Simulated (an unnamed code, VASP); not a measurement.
# Sr3SbP3 at 2 levels of theory: results, times and hardware

The system is a crystal of composition Sr3SbP3. A relaxation of cell and atoms at the r²SCAN+rVV10 level (7 atoms, 4×4×4 k mesh) took 18 min in VASP, with 1 MPI rank on an Intel Xeon.

Starting cell: 7 atoms, space group Pm-3m, edges of 6.213 Å, angles of 90°, 34.26 Å³ per atom. Relaxation of cell and atoms, run with VASP 6.6.1. Settings: plane waves to 550 eV with PAW (P, Sb, Sr_sv); a 4×4×4 k mesh; no spin polarisation. r²SCAN+rVV10 took 18 min with 1 MPI rank on an Intel Xeon. Result: relaxed volume 35.61 Å³/atom, no gap.

The time of r²SCAN+rVV10 includes a first relaxation with PBE, which took 2.5 min.

Starting cell: 7 atoms, space group P1, edges of 6.187, 6.268 and 6.302 Å, angles of 91.4°, 90.4° and 91.2°, 34.90 Å³ per atom. Relaxation of cell and atoms, run with the unnamed code. Settings: plane waves to 420 eV with PAW; a 4×4×4 k mesh; no spin polarisation; PBEsol on 4 threads of an Arm Neoverse V1. Result: relaxed volume 30.58 Å³/atom, gap 0.31 eV.

Each step of the r²SCAN+rVV10 run was launched with `mpirun -np 1 vasp_std > vasp.out`.

Each time is the wall time of a single run on a host shared with other jobs, which makes it rough. Gaps are read on the k mesh, which can miss the band edges. Results belong to these settings; their convergence is not shown here.
